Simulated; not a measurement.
# C2H2BF: results and run times by method

C2H2BF (SMILES FB1C=C1) has 6 atoms, and is taken here as neutral and with spin multiplicity 1. A run at the CCSD(T)/def2-TZVPP level (152 basis functions) needed 7.0 s, on 2 threads of an AMD EPYC 7B13 (Zen 3).

Neighbour distances: B–F 1.32 Å, C–C 1.36 Å, B–C 1.46 Å, C–H 1.08 Å. Single points, run with an electronic-structure code. Each run used 2 threads of an AMD EPYC 7B13 (Zen 3).

| Method | Basis | Energy (hartree) | Correlation energy (hartree) | HOMO–LUMO gap (eV) | Dipole (D) | Wall time | Notes |
| --- | --- | --- | --- | --- | --- | --- | --- |
| BLYP-D4 | def2-TZVPP (152 functions) | −202.13692 | – | 5.01 | – | 1.1 s |  |
| revPBE-D4 | def2-TZVPP (152 functions) | −202.12706 | – | 4.99 | – | 0.95 s |  |
| B97M-V | def2-TZVPP (152 functions) | −202.16261 | – | 5.73 | – | 3.6 s |  |
| r²SCAN-D4 | def2-TZVPP (152 functions) | −202.07388 | – | 5.52 | 1.91 | 2.0 s | also forces |
| HSE06-D4 | def2-TZVPP (152 functions) | −201.94506 | – | 6.68 | – | 1.4 s |  |
| PBE0-D4 | def2-TZVPP (152 functions) | −201.95549 | – | 7.48 | – | 1.3 s |  |
| r²SCANh-D4 | def2-TZVPP (152 functions) | −202.06476 | – | 6.44 | – | 2.2 s |  |
| B2PLYP | def2-TZVPP (152 functions) | −202.03303 | – | – | – | 2.3 s | 4 frozen orbitals |
| MP2 | def2-QZVPP (288 functions) | −201.80119 | −0.68906 | – | – | 7.0 s | 4 frozen orbitals |
| RPA@PBE | def2-TZVPP (152 functions) | −202.07373 | −1.00750 | – | – | 2.1 s | 4 frozen orbitals |
| CCSD(T) | def2-TZVPP (152 functions) | −201.78589 | −0.68253 | – | – | 7.0 s | 4 frozen orbitals |

At the same numerical settings on the same kind of machine, B2PLYP/def2-TZVPP took about 2.1 times as long as BLYP-D4/def2-TZVPP, RPA@PBE/def2-TZVPP about 1.9 times and CCSD(T)/def2-TZVPP about 6.4 times. No ratio to BLYP-D4/def2-TZVPP is drawn for r²SCAN-D4/def2-TZVPP or MP2/def2-QZVPP, since the runs differ in settings.

The CCSD(T)/def2-TZVPP run was launched with `dft run in.yaml --threads 2 --pin off --events-out ev --progress --plain --max-ram 4352MiB`.

Times are wall-clock times, each measured once on a host shared with other jobs, which makes it rough. The program was a development build of December 2026, and later builds may differ in speed. Unless noted, its times include a search for a lower state from other starts. Results belong to these settings; their convergence is not shown here.
